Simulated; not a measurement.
# CH2BBrZn: results and run times by method

CH2BBrZn has 6 atoms, and is taken here as neutral and with spin multiplicity 1. A run at the r²SCAN-D4/def2-SVP level (101 basis functions) finished in 1.6 s, on 1 thread of an Intel Xeon 6975P-C (Granite Rapids).

Neighbour distances: B–Br 1.83 Å, B–C 1.37 Å, C–H 1.07 to 1.13 Å. No bond of normal length joins CH2BBr and Zn, which come within 1.93 Å. Single points, run with an electronic-structure code. Hardware for each run: 1 thread of an Intel Xeon 6975P-C (Granite Rapids).
- r²SCAN-D4 (def2-SVP, 101 functions; no search from other starts): 1.6 s; energy −4416.97183 hartree
- HF (STO-3G, 48 functions): 4.2 s; energy −4364.71455 hartree

No ratio is drawn from the two times, since the runs differ in settings.

The r²SCAN-D4/def2-SVP run was launched with `dft run input.yaml --threads 1 --pin off --max-ram 2610MiB --events-out events.jsonl --progress --plain --runs-dir runs`.

Times are wall-clock times, each measured once on a host shared with other jobs, which makes it rough. The times of the program are those of a development build of December 2026. Unless noted, its times include a search for a lower state from other starts. Results belong to these settings; their convergence is not shown here.
